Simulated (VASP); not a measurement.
# Na2AlGeP3O12: results and run times by method

The system is a periodic cell of composition Na2AlGeP3O12. A run at the r²SCAN level (38 atoms, 3×3×3 k mesh) needed 10 min in VASP, on one NVIDIA H100 GPU and 1 MPI rank on an AMD EPYC 7R13 (Zen 3).

Cell: 38 atoms, space group Cc, edges of 8.483, 8.483 and 8.698 Å, angles of 119.2°, 119.2° and 59.6°, 11.75 Å³ per atom. Single points with forces, stress and field gradients, computed with VASP 6.6.1. Settings: plane waves to 520 eV with PAW (Al, Ge_d, Na_pv, O, P); a 3×3×3 k mesh; no spin polarisation. Each one ran with one NVIDIA H100 GPU and 1 MPI rank on an AMD EPYC 7R13 (Zen 3).
- PBE: 2.5 min; gap 2.94 eV, pressure 0.4 GPa, largest force 0.334 eV/Å
- r²SCAN: 10 min; gap 3.63 eV, pressure −6.2 GPa, largest force 0.647 eV/Å

No cost ratio is given, because of a GPU on a shared host. The gap is 0.69 eV wider with r²SCAN than with PBE. The time of r²SCAN includes a first step with PBE, which took 3.4 min.

Each step of the r²SCAN run was launched with `mpirun -np 1 vasp_std > vasp.out`.

Times are wall-clock times, each measured once on a host shared with other jobs, which makes it rough. Other jobs may have used the GPU too. Gaps are read on the k mesh, which can miss the band edges. The results hold for the settings shown, and need not be converged.
